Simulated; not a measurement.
# C4H10OSi at 3 levels of theory: results, times and hardware

C4H10OSi (SMILES C=C[Si](C)(C)O) has 16 atoms, and is taken here as neutral and with spin multiplicity 1. A run at the CCSD(T)/def2-SVP level (138 basis functions) finished in 40 s, on 2 threads of an Arm Neoverse V2. Every run below took under a minute.

Neighbour distances include: Si–O 1.68 Å, Si–C 1.87 to 1.88 Å, C–C 1.34 Å, O–H 0.96 Å. Single points, computed with an electronic-structure code. Each one ran with 2 threads of an Arm Neoverse V2.

| Method | Basis | Energy (hartree) | Correlation energy (hartree) | Wall time | Notes |
| --- | --- | --- | --- | --- | --- |
| MP2 | def2-TZVPP (337 functions) | −522.30092 | −1.04439 | 15 s | 10 frozen orbitals |
| CCSD(T) | def2-SVP (138 functions) | −521.81421 | −0.93611 | 40 s | 10 frozen orbitals |

No ratio is drawn from the two times, since the runs differ in settings.

Another geometry was used too. Neighbour distances include: Si–O 1.64 Å, Si–C 1.89 to 1.91 Å, C–C 1.32 Å, O–H 0.95 Å. Single point, run with an electronic-structure code. Settings: def2-SVP (138 functions); no search from other starts. r²SCAN-D4 took 3.0 s on 2 threads of an Arm Neoverse V2. Result: energy −522.77700 hartree, HOMO–LUMO gap 5.85 eV.

The CCSD(T)/def2-SVP run was launched with `dft run input.yaml --threads 2 --pin off --max-ram 5220MiB --events-out events.jsonl --progress --plain --runs-dir runs`.

Times are wall-clock times, each measured once on a shared host, where other jobs can slow it. The program was a development build of December 2026, and later builds may differ in speed. Unless noted, its times include a search for a lower state from other starts. The results hold for the settings shown, and need not be converged.
